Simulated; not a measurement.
# What PBE and CCSD(T) cost for CH4ClI

CH4ClI (SMILES CI.Cl) has 7 atoms, and is taken here as neutral and with spin multiplicity 1. A run at the CCSD(T)/def2-TZVPPD level (215 basis functions) took 79 s, on 4 threads of an Arm Neoverse V2.

Neighbour distances: C–I 2.13 Å, Cl–H 1.29 Å, C–H 1.09 Å. No bond of normal length joins HCl and CH3I, which come within 2.66 Å. Single points, run with an electronic-structure code. Settings: core potential. Each one ran with 4 threads of an Arm Neoverse V2.

| Method | Basis | Energy (hartree) | Correlation energy (hartree) | HOMO–LUMO gap (eV) | Wall time | Notes |
| --- | --- | --- | --- | --- | --- | --- |
| BLYP-D4 | def2-TZVPPD (215 functions) | −798.38272 | – | – | 1.6 s |  |
| PBE-D4 | def2-TZVPPD (215 functions) | −798.20094 | – | – | 1.4 s |  |
| B97M-V | def2-TZVPPD (215 functions) | −798.32268 | – | – | 7.0 s |  |
| r²SCAN-D4 | def2-TZVPPD (215 functions) | −798.51581 | – | – | 3.0 s |  |
| B3LYP-D4 | def2-TZVPPD (215 functions) | −798.58284 | – | – | 2.1 s |  |
| PBE0-D4 | def2-TZVPPD (215 functions) | −798.27088 | – | 6.47 | 2.0 s |  |
| ωB97M-V | def2-TZVPPD (215 functions) | −798.38307 | – | – | 6.0 s |  |
| B2PLYP | def2-TZVPPD (215 functions) | −798.12097 | – | – | 3.7 s | 10 frozen orbitals |
| MP2 | def2-QZVPPD (365 functions) | −797.50038 | −1.09572 | – | 9.0 s | 10 frozen orbitals |
| CCSD(T) | def2-TZVPPD (215 functions) | −797.31802 | −0.92878 | – | 79 s | 10 frozen orbitals |

At the same numerical settings on the same kind of machine, ωB97M-V/def2-TZVPPD took about 4.3 times as long as PBE-D4/def2-TZVPPD, B2PLYP/def2-TZVPPD about 2.7 times and CCSD(T)/def2-TZVPPD about 56 times. No ratio to PBE-D4/def2-TZVPPD is drawn for MP2/def2-QZVPPD, since the runs differ in settings.

The CCSD(T)/def2-TZVPPD run was launched with `dft run in.yaml --threads 4 --pin off --events-out ev --progress --plain --max-ram 9574MiB`.

Each time is the wall time of a single run on a shared host, where other jobs can slow it. The program was a development build of December 2026, and later builds may differ in speed. Unless noted, its times include a search for a lower state from other starts. The results hold for the settings shown, and need not be converged.
